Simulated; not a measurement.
# Timings for Ge3Te2O: PBE and r²SCAN

The system is a crystal of composition Ge3Te2O. A run at the r²SCAN level (6 atoms, 10×10×10 k mesh) needed 79 s, on 1 thread of an Intel Xeon 6975P-C (Granite Rapids). Every run below took under five minutes.

Starting cell: 6 atoms, space group Imm2, edges of 8.030 Å, angles of 149.4°, 148.5° and 44.5°, 22.91 Å³ per atom. Relaxation of cell and atoms, computed with an electronic-structure code. Settings: plane waves to 420 eV with PAW; a 4×4×4 k mesh; no spin polarisation. PBE took 93 s on 1 thread of an Intel Xeon 6975P-C (Granite Rapids). Result: relaxed volume 25.01 Å³/atom, no gap.

Another cell: 6 atoms, space group Imm2, edges of 8.986 Å, angles of 153.5°, 152.8° and 38.3°, 24.60 Å³ per atom. Single point with forces and stress, computed with an electronic-structure code. Settings: plane waves to 500 eV with PAW; a 10×10×10 k mesh; no spin polarisation. r²SCAN took 79 s on 1 thread of an Intel Xeon 6975P-C (Granite Rapids). Result: no gap, pressure −1.8 GPa, largest force 0.503 eV/Å.

The forces show that the atoms are well away from equilibrium.

The r²SCAN run was launched with `dft run input.yaml --threads 1 --pin off --max-ram 2560MiB --backend cpu --events-out ev --progress --plain --runs-dir out`.

Each time is the wall time of a single run on a host shared with other jobs, which makes it rough. The program was a development build of December 2026, and later builds may differ in speed. The 4×4×4 mesh is coarse, and a denser one would cost more. Results belong to these settings; their convergence is not shown here.
